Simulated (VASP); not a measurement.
# K at 2 levels of theory: results, times and hardware

The system is a crystal of composition K. A relaxation of cell and atoms at the r²SCAN level (3 atoms, 3×3×4 k mesh) finished in 1.7 h in VASP, with 1 MPI rank on an AMD EPYC (Zen 5).

Starting cell: 3 atoms, space group P3_121, edges of 6.200, 6.200 and 7.034 Å, angles of 90°, 90° and 120°, 78.06 Å³ per atom. Relaxations of cell and atoms, run with VASP 6.6.1. Settings: a 3×3×4 k mesh; no spin polarisation.

| Method | Basis | Relaxed volume (Å³/atom) | Gap (eV) | Wall time | Hardware |
| --- | --- | --- | --- | --- | --- |
| PBEsol | PAW (K_sv), 500 eV | 68.67 | none | 14 min | 1 MPI rank, Intel Xeon |
| r²SCAN | PAW (K_sv), 550 eV | 74.17 | none | 1.7 h | 1 MPI rank, AMD EPYC (Zen 5) |

No cost ratio is given, since the runs differ in hardware and settings. The time of r²SCAN includes a first relaxation with PBE, which took 19 min.

Each step of the r²SCAN run was launched with `mpirun -np 1 vasp_std > vasp.out`.

Times are wall-clock times, each measured once on a shared host, where other jobs can slow it. The results hold for the settings shown, and need not be converged.
